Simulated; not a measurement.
# What PBE and r²SCAN cost for Zr2Cu3Si3Te

The system is a crystal of composition Zr2Cu3Si3Te. A run at the r²SCAN level (9 atoms, 6×6×8 k mesh) finished in 34 s, on 1 thread of an Intel Xeon 6975P-C (Granite Rapids). Every run below took under five minutes.

Starting cell: 9 atoms, space group P-62m, edges of 7.079, 7.079 and 3.840 Å, angles of 90°, 90° and 120°, 18.52 Å³ per atom. Relaxation of cell and atoms, computed with an electronic-structure code. Further output: fields on a grid. Settings: plane waves to 420 eV with PAW; a 6×6×8 k mesh; no spin polarisation. PBE took 2.0 min on 1 thread of an Intel Xeon 6975P-C (Granite Rapids). Result: relaxed volume 18.53 Å³/atom, no gap.

Another cell: 9 atoms, space group P-62m, edges of 7.078, 7.078 and 3.843 Å, angles of 90°, 90° and 120°, 18.53 Å³ per atom. Single point with forces and stress, computed with an electronic-structure code. Settings: plane waves to 500 eV with PAW; a 6×6×8 k mesh; no spin polarisation. r²SCAN took 34 s on 1 thread of an Intel Xeon 6975P-C (Granite Rapids). Result: no gap, pressure −1.3 GPa, largest force 0.149 eV/Å.

The r²SCAN run was launched with `dft run input.yaml --threads 1 --pin off --max-ram 2560MiB --backend cpu --events-out ev --progress --plain --runs-dir out`.

Times are wall-clock times, each measured once on a shared host, where other jobs can slow it. The times of the program are those of a development build of December 2026. Results belong to these settings; their convergence is not shown here.
